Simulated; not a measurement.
# AlGeSiH7: results and run times by method

AlGeSiH7 has 10 atoms, and is taken here as neutral and with spin multiplicity 1. A run at the r²SCAN-D4/def2-SVP level (103 basis functions) took 1.9 s, on 2 threads of an Intel Xeon Platinum 8259CL (Cascade Lake). Every run below took under ten seconds.

Neighbour distances: Ge–Si 2.43 Å, Al–Ge 2.60 Å, Si–H 1.47 to 1.48 Å, Al–H 1.55 to 1.73 Å. Single points, computed with an electronic-structure code. Each run used 2 threads of an Intel Xeon Platinum 8259CL (Cascade Lake).
- r²SCAN-D4 (def2-SVP, 103 functions; no search from other starts): 1.9 s; energy −2612.59123 hartree, HOMO–LUMO gap 3.33 eV
- HF (STO-3G, 43 functions): 0.30 s; energy −2580.35111 hartree

No cost ratio is given, since the runs differ in settings.

The r²SCAN-D4/def2-SVP run was launched with `dft run input.yaml --threads 2 --pin off --max-ram 4350MiB --events-out events.jsonl --progress --plain --runs-dir runs`.

Each time is the wall time of a single run on a shared host, where other jobs can slow it. The program was a development build of December 2026, and later builds may differ in speed. Unless noted, its times include a search for a lower state from other starts. The results hold for the settings shown, and need not be converged.
